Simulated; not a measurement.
# RhBi2As3: results and run times by method

The system is a crystal of composition RhBi2As3. A relaxation of cell and atoms at the r²SCAN+rVV10 level (6 atoms, 6×6×6 k mesh) finished in 3.7 min, on 2 threads of an Intel Xeon at 2.5 GHz (Skylake/Cascade Lake). Every run below took under ten minutes.

Starting cell: 6 atoms, space group R-3m, edges of 5.608 Å, angles of 59.2°, 20.40 Å³ per atom. Relaxation of cell and atoms, run with an electronic-structure code. Settings: plane waves to 500 eV with PAW; a 6×6×6 k mesh; no spin polarisation. r²SCAN+rVV10 took 3.7 min on 2 threads of an Intel Xeon at 2.5 GHz (Skylake/Cascade Lake). Result: relaxed volume 20.78 Å³/atom, no gap.

Starting cell: 6 atoms, space group P1, edges of 5.635, 5.595 and 5.492 Å, angles of 59.6°, 59.7° and 59.8°, 20.25 Å³ per atom. Relaxation of cell and atoms, computed with an electronic-structure code. Settings: plane waves to 420 eV with PAW; a 4×4×4 k mesh; no spin polarisation. PBEsol took 9.6 min on 2 threads of an Intel Xeon at 2.5 GHz (Skylake/Cascade Lake). Result: relaxed volume 22.07 Å³/atom, no gap.

The r²SCAN+rVV10 run was launched with `dft run input.yaml --threads 2 --pin off --max-ram 2211MiB --backend cpu --events-out ev --progress --plain --runs-dir out`.

Each time is the wall time of a single run on a host shared with other jobs, which makes it rough. The program was a development build of December 2026, and later builds may differ in speed. Results belong to these settings; their convergence is not shown here.
